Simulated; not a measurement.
# Y2B30N32 at 2 levels of theory: results, times and hardware

The system is a supercell of composition Y2B30N32. A run at the HSE06 level (64 atoms, 1×1×1 shifted k mesh) took 49 s, on 7 threads of an Arm Neoverse V2. Every run below took under a minute.

Cell: 64 atoms, edges of 7.212 Å, angles of 90°, 5.86 Å³ per atom. Single point with forces, populations and analysis of states, run with an electronic-structure code. Settings: plane waves to 420 eV with PAW; a 1×1×1 shifted k mesh; no spin polarisation; symmetry off. HSE06 took 49 s on 7 threads of an Arm Neoverse V2. Result: gap 5.99 eV, largest force 0.180 eV/Å.

Starting cell: 64 atoms, edges of 7.212 Å, angles of 90°, 5.86 Å³ per atom. Its atoms' positions may differ from those above. Relaxation of the atoms, computed with an electronic-structure code. Further output: populations. Settings: plane waves to 420 eV with PAW; a 1×1×1 shifted k mesh; no spin polarisation; symmetry off. PBEsol took 21 s on 7 threads of an Arm Neoverse V2. Result: gap 4.33 eV.

The HSE06 run was launched with `dft run in.yaml --threads 7 --pin off --max-ram 13300MiB --runs-dir r --events-out ev --progress --plain`.

Times are wall-clock times, each measured once on a shared host, where other jobs can slow it. The program was a development build of December 2026, and later builds may differ in speed. Gaps lie between the cell's highest filled and lowest empty level on the k mesh. The 1×1×1 mesh is coarse, and a denser one would cost more. Results belong to these settings; their convergence is not shown here.
